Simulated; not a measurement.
# C2H7ClGaNO: results and run times by method

C2H7ClGaNO (SMILES C[N](C)[Ga]([OH])[Cl]) has 13 atoms, and is taken here as neutral and with spin multiplicity 1. A run at the CCSD(T)/def2-TZVPP level (312 basis functions) took 20 s, on one NVIDIA H100 GPU and 2 threads of an AMD EPYC 7R13 (Zen 3). Every run below took under a minute.

Neighbour distances include: Ga–Cl 2.14 Å, Ga–O 1.78 Å, Ga–N 1.80 Å, C–N 1.44 Å. Single points, run with an electronic-structure code. Each run used one NVIDIA H100 GPU and 2 threads of an AMD EPYC 7R13 (Zen 3).

| Method | Basis | Energy (hartree) | Correlation energy (hartree) | HOMO–LUMO gap (eV) | Dipole (D) | Wall time | Notes |
| --- | --- | --- | --- | --- | --- | --- | --- |
| PBE-D4 | def2-TZVPP (312 functions) | −2594.92748 | – | 3.76 | 1.13 | 5.5 s | also forces |
| r²SCAN-D4 | def2-TZVPP (312 functions) | −2595.50271 | – | 4.31 | 1.14 | 4.7 s | also forces |
| PBE0-D4 | def2-TZVPP (312 functions) | −2595.01915 | – | 5.98 | – | 4.8 s |  |
| ωB97M-V | def2-TZVPP (312 functions) | −2595.44102 | – | 10.10 | 0.98 | 14 s | also forces |
| ωB97X-V | def2-TZVPP (312 functions) | −2595.34726 | – | 10.43 | – | 11 s |  |
| B2PLYP | def2-TZVPP (312 functions) | −2594.99761 | – | – | – | 11 s | 18 frozen orbitals |
| MP2 | def2-QZVPP (597 functions) | −2593.67794 | −1.54095 | – | – | 12 s | 18 frozen orbitals |
| CCSD(T) | def2-TZVPP (312 functions) | −2593.37892 | −1.30525 | – | – | 20 s | 18 frozen orbitals |

No ratio to PBE-D4/def2-TZVPP is drawn for the higher levels, because of different settings or a GPU on a shared host.

The CCSD(T)/def2-TZVPP run was launched with `dft run in.yaml --threads 2 --pin off --events-out ev --progress --plain --max-ram 32768MiB --backend cuda --devices 0, --max-vram 18GiB`.

Times are wall-clock times, each measured once on a host shared with other jobs, which makes it rough. Other jobs may have used the GPU too. The times of the program are those of a development build of December 2026. Unless noted, its times include a search for a lower state from other starts. Results belong to these settings; their convergence is not shown here.
